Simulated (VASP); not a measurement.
# Timings for AgAs: PBE, r²SCAN and more

The system is a crystal of composition AgAs. A run at the r²SCAN level (4 atoms, 4×7×4 k mesh) finished in 4.8 min in VASP, with 1 MPI rank on an Intel Xeon Platinum 8259CL (Cascade Lake).

Cell: 4 atoms, space group Pmma, edges of 4.991, 2.961 and 5.173 Å, angles of 90°, 19.11 Å³ per atom. Single points with forces and stress, run with VASP 6.6.1. Settings: no spin polarisation.
- LDA (plane waves to 500 eV with PAW (Ag, As); 4×6×4 mesh): 41 s with 1 MPI rank on an Intel Xeon Platinum 8481C (Sapphire Rapids); no gap, pressure −8.3 GPa, largest force 0.153 eV/Å
- PBE (plane waves to 520 eV with PAW (Ag, As); 9×15×9 mesh): 2.3 min with 1 MPI rank on an AMD EPYC 9R45 (Zen 5); no gap, pressure −0.8 GPa, largest force 0.059 eV/Å
- r²SCAN (plane waves to 520 eV with PAW (Ag, As); 4×7×4 mesh): 4.8 min with 1 MPI rank on an Intel Xeon Platinum 8259CL (Cascade Lake); no gap, pressure −2.6 GPa, largest force 0.163 eV/Å

No ratio to PBE is drawn for r²SCAN, since the runs differ in hardware and settings. The time of r²SCAN includes a first step with PBE, which took 43 s.

Each step of the r²SCAN run was launched with `mpirun -np 1 vasp_std > vasp.out`.

Each time is the wall time of a single run on a shared host, where other jobs can slow it. Results belong to these settings; their convergence is not shown here.
